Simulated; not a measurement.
How long does CCSD(T) take for C3H9NaSi?

C3H9NaSi (SMILES CCC[SiH2][Na]) has 14 atoms, and is taken here as neutral and with spin multiplicity 1. A run at the CCSD(T)/def2-SVP level (120 basis functions) took 27 s, on 2 threads of an Intel Xeon at 2.5 GHz (Skylake/Cascade Lake). Every run below took under a minute.

Neighbour distances include: Na–Si 2.78 Å, Si–C 1.94 Å, C–C 1.53 to 1.54 Å, Si–H 1.52 Å. Single points, computed with an electronic-structure code. Each one ran with 2 threads of an Intel Xeon at 2.5 GHz (Skylake/Cascade Lake).

Method   Basis                       Energy (hartree)  Correlation energy (hartree)  Wall time  Notes
MP2      def2-TZVPP (293 functions)  −570.50105        −0.84118                      22 s       9 frozen orbitals
CCSD(T)  def2-SVP (120 functions)    −570.01019        −0.63677                      27 s       9 frozen orbitals

No ratio is drawn from the two times, since the runs differ in settings.

Another geometry was used too. Neighbour distances include: Na–Si 2.75 Å, Si–C 1.91 Å, C–C 1.52 Å, Si–H 1.48 to 1.49 Å. Single point, computed with an electronic-structure code. Settings: def2-SVP (120 functions); no search from other starts. r²SCAN-D4 took 5.4 s on 2 threads of an Intel Xeon at 2.5 GHz (Skylake/Cascade Lake). Result: energy −571.13384 hartree.

The CCSD(T)/def2-SVP run was launched with:
    dft run input.yaml --threads 2 --pin off --max-ram 4350MiB --events-out events.jsonl --progress --plain --runs-dir runs

Times are wall-clock times, each measured once on a host shared with other jobs, which makes it rough. The times of the program are those of a development build of December 2026. Unless noted, its times include a search for a lower state from other starts. Results belong to these settings; their convergence is not shown here.
